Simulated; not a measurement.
# CH3NSi2: results and run times by method

CH3NSi2 (SMILES [Si-]1=[N+]2[SiH2]C12) has 7 atoms, and is taken here as neutral and with spin multiplicity 1. A run at the r²SCAN-D4/def2-SVP level (79 basis functions) needed 2.0 s, on 1 thread of an Intel Xeon at 2.7 GHz. Every run below took under ten seconds.

Neighbour distances include: Si–N 1.73 to 1.74 Å, Si–C 1.85 to 1.89 Å, C–N 1.63 Å, Si–H 1.45 to 1.46 Å. Single points, run with an electronic-structure code. Hardware for each run: 1 thread of an Intel Xeon at 2.7 GHz.

| Method | Basis | Energy (hartree) | HOMO–LUMO gap (eV) | Wall time | Notes |
| --- | --- | --- | --- | --- | --- |
| r²SCAN-D4 | def2-SVP (79 functions) | −673.19096 | 2.88 | 2.0 s | no search from other starts |
| HF | STO-3G (31 functions) | −663.97551 | – | 0.23 s |  |

No ratio is drawn from the two times, since the runs differ in settings.

The r²SCAN-D4/def2-SVP run was launched with `dft run input.yaml --threads 1 --pin off --max-ram 2610MiB --events-out events.jsonl --progress --plain --runs-dir runs`.

Times are wall-clock times, each measured once on a shared host, where other jobs can slow it. The times of the program are those of a development build of December 2026. Unless noted, its times include a search for a lower state from other starts. The results hold for the settings shown, and need not be converged.
